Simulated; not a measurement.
# C6H4Si at 2 levels of theory: results, times and hardware

C6H4Si (SMILES C=C=C=C=C=C=[SiH2]) has 11 atoms, and is taken here as neutral and with spin multiplicity 1. A run at the r²SCAN-D4/def2-SVP level (122 basis functions) took 1.9 s, on 2 threads of an Arm Neoverse V2. Every run below took under ten seconds.

Neighbour distances: Si–C 1.74 Å, C–C 1.26 to 1.31 Å, Si–H 1.45 to 1.46 Å, C–H 1.08 Å. Single points, run with an electronic-structure code. Each one ran with 2 threads of an Arm Neoverse V2.
- r²SCAN-D4 (def2-SVP, 122 functions; no search from other starts): 1.9 s; energy −519.90087 hartree, HOMO–LUMO gap 1.98 eV
- HF (STO-3G, 43 functions): 0.16 s; energy −512.00467 hartree

No ratio is drawn from the two times, since the runs differ in settings.

The r²SCAN-D4/def2-SVP run was launched with `dft run input.yaml --threads 2 --pin off --max-ram 5220MiB --events-out events.jsonl --progress --plain --runs-dir runs`.

Each time is the wall time of a single run on a host shared with other jobs, which makes it rough. The program was a development build of December 2026, and later builds may differ in speed. Unless noted, its times include a search for a lower state from other starts. The results hold for the settings shown, and need not be converged.
